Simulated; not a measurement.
# C3H6BrF3Si: results and run times by method

C3H6BrF3Si (SMILES C[SiH2]C(Br)C(F)(F)F) has 14 atoms, and is taken here as neutral and with spin multiplicity 1. A run at the r²SCAN-D4/def2-SVP level (164 basis functions) needed 5.7 s, on 2 threads of an Arm Neoverse V2.

Neighbour distances include: C–Br 1.95 Å, Si–C 1.89 to 1.94 Å, C–F 1.34 to 1.35 Å, C–C 1.50 Å. Single points, computed with an electronic-structure code. Hardware for each run: 2 threads of an Arm Neoverse V2.
- r²SCAN-D4 (def2-SVP, 164 functions; no search from other starts): 5.7 s; energy −3280.18532 hartree, HOMO–LUMO gap 5.72 eV
- HF (STO-3G, 63 functions): 0.56 s; energy −3240.14115 hartree

No ratio is drawn from the two times, since the runs differ in settings.

The r²SCAN-D4/def2-SVP run was launched with `dft run input.yaml --threads 2 --pin off --max-ram 5220MiB --events-out events.jsonl --progress --plain --runs-dir runs`.

Times are wall-clock times, each measured once on a shared host, where other jobs can slow it. The program was a development build of December 2026, and later builds may differ in speed. Unless noted, its times include a search for a lower state from other starts. Results belong to these settings; their convergence is not shown here.
